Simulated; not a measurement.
# C13H24: results and run times by method

C13H24 (SMILES C=CCCCCCCCCCC=C) has 37 atoms, and is taken here as neutral and with spin multiplicity 3, which need not be its ground state. A run at the PBE0-D4/def2-SVP level (302 basis functions) needed 47 s, on 4 threads of an Arm Neoverse V1. Every run below took under a minute.

Neighbour distances: C–C 1.34 to 1.54 Å, C–H 1.09 to 1.11 Å. Single points, run with an electronic-structure code. Settings: unrestricted. Hardware for each run: 4 threads of an Arm Neoverse V1.

| Method | Basis | Energy (hartree) | Dipole (D) | Wall time | Notes |
| --- | --- | --- | --- | --- | --- |
| PBE-D4 | def2-SVP (302 functions) | −508.57301 | – | 12 s | no search from other starts; started from an earlier run |
| B3LYP | 6-31G (165 functions) | −509.51643 | 0.31 | 17 s | also forces |
| PBE0-D4 | def2-SVP (302 functions) | −508.67898 | – | 47 s | no search from other starts |
| ωB97M-V | STO-3G (89 functions) | −503.40410 | 0.28 | 29 s | also forces |

No ratio to PBE-D4/def2-SVP is drawn for B3LYP/6-31G, PBE0-D4/def2-SVP or ωB97M-V/STO-3G, since the runs differ in settings.

The PBE0-D4/def2-SVP run was launched with `dft run in.yaml --threads 4 --pin off --events-out ev --progress --plain --max-ram 6963MiB`.

Times are wall-clock times, each measured once on a shared host, where other jobs can slow it. The times of the program are those of a development build of December 2026. Unless noted, its times include a search for a lower state from other starts. Results belong to these settings; their convergence is not shown here.
